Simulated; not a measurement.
The cost of calculations on SnSiH5OF

SnSiH5OF has 9 atoms, and is taken here as neutral and with spin multiplicity 1. A run at the r²SCAN-D4/def2-SVP level (97 basis functions) finished in 1.6 s, on 1 thread of an Intel Xeon 6975P-C (Granite Rapids). Every run below took under ten seconds.

Neighbour distances include: Sn–Si 2.63 Å, Sn–O 2.53 Å, Si–F 1.66 Å, Sn–H 1.82 Å. Single points, run with an electronic-structure code. Each run used 1 thread of an Intel Xeon 6975P-C (Granite Rapids).

Method     Basis                    Energy (hartree)  HOMO–LUMO gap (eV)  Wall time  Notes
r²SCAN-D4  def2-SVP (97 functions)  −681.64411        2.83                1.6 s      no search from other starts; core potential
HF         STO-3G (51 functions)    −6423.64647       –                   0.48 s

No ratio is drawn from the two times, since the runs differ in settings.

The r²SCAN-D4/def2-SVP run was launched with:
    dft run input.yaml --threads 1 --pin off --max-ram 2610MiB --events-out events.jsonl --progress --plain --runs-dir runs

Each time is the wall time of a single run on a host shared with other jobs, which makes it rough. The program was a development build of December 2026, and later builds may differ in speed. Unless noted, its times include a search for a lower state from other starts. Results belong to these settings; their convergence is not shown here.
